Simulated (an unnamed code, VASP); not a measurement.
Si47C47: PBEsol and HSE06

The system is a supercell of composition Si47C47 with a charge of +1 per cell. A run at the HSE06 level (94 atoms, 1×1×1 k mesh) finished in 49 s in the unnamed code, on one NVIDIA GB300 GPU and 8 threads of an Arm Neoverse V2.

Cell: 94 atoms, edges of 9.234, 10.663 and 10.076 Å, angles of 90°, 10.55 Å³ per atom. Single point with forces, populations and analysis of states, computed with the unnamed code. Settings: plane waves to 420 eV with PAW; a 1×1×1 k mesh; spin-polarised. HSE06 took 49 s on one NVIDIA GB300 GPU and 8 threads of an Arm Neoverse V2. Result: largest force 0.320 eV/Å.

At one k point in this cell, the results of HSE06 may be off.

The cell is the same as above. Single point with forces, stress and populations, run with VASP 6.6.1. Settings: plane waves to 520 eV with PAW (C, Si); a 1×1×1 k mesh; spin-polarised; PBEsol. Result: largest force 0.021 eV/Å, net moment 1.00 μB.

A busy host probably lengthened the run of PBEsol.

The HSE06 run was launched with:
    dft run in.yaml --threads 8 --pin off --max-ram 118750MiB --runs-dir r --events-out ev --progress --plain --backend cuda --devices 0,

Each time is the wall time of a single run on a shared host, where other jobs can slow it. Other jobs may have used the GPU too. The unnamed code was a development build of December 2026, and later builds may differ in speed. With spin, its times can include a search for a lower state. Some runs may not have reached the lowest state. The results hold for the settings shown, and need not be converged.
